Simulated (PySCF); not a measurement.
# Timings for C5H6NS: M06-L and PBE0

C5H6NS (SMILES S=C1C=CC=C[NH2+]1) has 13 atoms, and is taken here with a charge of +1 and with spin multiplicity 1. A run at the PBE0-D3(BJ)/def2-TZVP level (259 basis functions) needed 27 s in PySCF, on 1 thread of an Arm Neoverse N1. Every run below took under five minutes.

Neighbour distances include: C–S 1.61 Å, C–N 1.46 to 1.53 Å, C–C 1.34 to 1.45 Å, N–H 1.03 Å. Single points, run with PySCF 2.14.0 (with in-house routines). Settings: def2-TZVP (259 functions); density fitting. Each run used 1 thread of an Arm Neoverse N1.

| Method | Energy (hartree) | HOMO–LUMO gap (eV) | Wall time |
| --- | --- | --- | --- |
| M06-L | −646.83159 | 2.13 | 95 s |
| PBE0-D3(BJ) | −646.45219 | 3.85 | 27 s |

No ratio is drawn from the two times, since the runs differ in settings.

Times are wall-clock times, each measured once on a host shared with other jobs, which makes it rough. The results hold for the settings shown, and need not be converged.
